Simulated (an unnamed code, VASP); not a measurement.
# LiScCl4: results and run times by method

The system is a crystal of composition LiScCl4. A relaxation of cell and atoms at the r²SCAN+rVV10 level (6 atoms, 6×6×4 k mesh) took 64 min in VASP, with 1 MPI rank on an Intel Xeon.

Starting cell: 6 atoms, space group P4/mmm, edges of 4.401, 4.401 and 6.357 Å, angles of 90°, 20.52 Å³ per atom. Relaxation of cell and atoms, run with VASP 6.6.1. Settings: plane waves to 830 eV with PAW (Cl, Li_sv, Sc_sv); a 6×6×4 k mesh; no spin polarisation. r²SCAN+rVV10 took 64 min with 1 MPI rank on an Intel Xeon. Result: relaxed volume 20.85 Å³/atom, gap 2.16 eV.

The time of r²SCAN+rVV10 includes a first relaxation with PBE, which took 11 min.

Starting cell: 6 atoms, space group P4/mmm, edges of 4.622, 4.622 and 6.652 Å, angles of 90°, 23.69 Å³ per atom. Relaxation of cell and atoms, computed with the unnamed code. Settings: plane waves to 420 eV with PAW; a 4×4×4 k mesh; no spin polarisation; PBEsol. Result: relaxed volume 20.52 Å³/atom, gap 1.72 eV.

Each step of the r²SCAN+rVV10 run was launched with `mpirun -np 1 vasp_std > vasp.out`.

Times are wall-clock times, each measured once on a host shared with other jobs, which makes it rough. Gaps are read on the k mesh, which can miss the band edges. The results hold for the settings shown, and need not be converged.
